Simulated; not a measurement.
# The cost of calculations on HClF

HClF (SMILES F.[Cl-]) has 3 atoms, and is taken here with a charge of −1 and with spin multiplicity 1. A run at the CCSD(T)/def2-TZVPPD level (108 basis functions) needed 1.4 s, on 2 threads of an Arm Neoverse V2. Every run below took under ten seconds.

Neighbour distances: F–H 0.98 Å. No bond of normal length joins Cl and HF, which come within 1.87 Å. Single points, computed with an electronic-structure code. Each one ran with 2 threads of an Arm Neoverse V2.

| Method | Basis | Energy (hartree) | Correlation energy (hartree) | HOMO–LUMO gap (eV) | Wall time | Notes |
| --- | --- | --- | --- | --- | --- | --- |
| BLYP-D4 | def2-TZVPPD (108 functions) | −560.80727 | – | – | 0.55 s |  |
| PBE-D4 | def2-TZVPPD (108 functions) | −560.53194 | – | – | 0.45 s |  |
| B97M-V | def2-TZVPPD (108 functions) | −560.65214 | – | – | 1.5 s |  |
| r²SCAN-D4 | def2-TZVPPD (108 functions) | −560.73961 | – | – | 1.0 s |  |
| HF | STO-3G (15 functions) | −553.09025 | – | – | 0.05 s |  |
| HSE06-D4 | def2-TZVPPD (108 functions) | −560.55353 | – | – | 0.65 s |  |
| PBE0-D4 | def2-TZVPPD (108 functions) | −560.56556 | – | 6.89 | 0.55 s |  |
| ωB97M-V | def2-TZVPPD (108 functions) | −560.76097 | – | – | 1.9 s |  |
| B2PLYP | def2-TZVPPD (108 functions) | −560.63230 | – | – | 0.90 s | 6 frozen orbitals |
| MP2 | def2-QZVPPD (178 functions) | −560.20637 | −0.53055 | – | 1.4 s | 6 frozen orbitals |
| CCSD(T) | def2-TZVPPD (108 functions) | −560.17870 | −0.51869 | – | 1.4 s | 6 frozen orbitals |

At the same numerical settings on the same kind of machine, ωB97M-V/def2-TZVPPD took about 1.3 times as long as B97M-V/def2-TZVPPD, and CCSD(T)/def2-TZVPPD about 0.90 times. A ratio under one can come from fewer iterations or a quieter host. No ratio to B97M-V/def2-TZVPPD is drawn for the other higher levels, because of different settings or a very short run.

The CCSD(T)/def2-TZVPPD run was launched with `dft run in.yaml --threads 2 --pin off --events-out ev --progress --plain --max-ram 5222MiB`.

Each time is the wall time of a single run on a shared host, where other jobs can slow it. The program was a development build of December 2026, and later builds may differ in speed. Unless noted, its times include a search for a lower state from other starts. The results hold for the settings shown, and need not be converged.
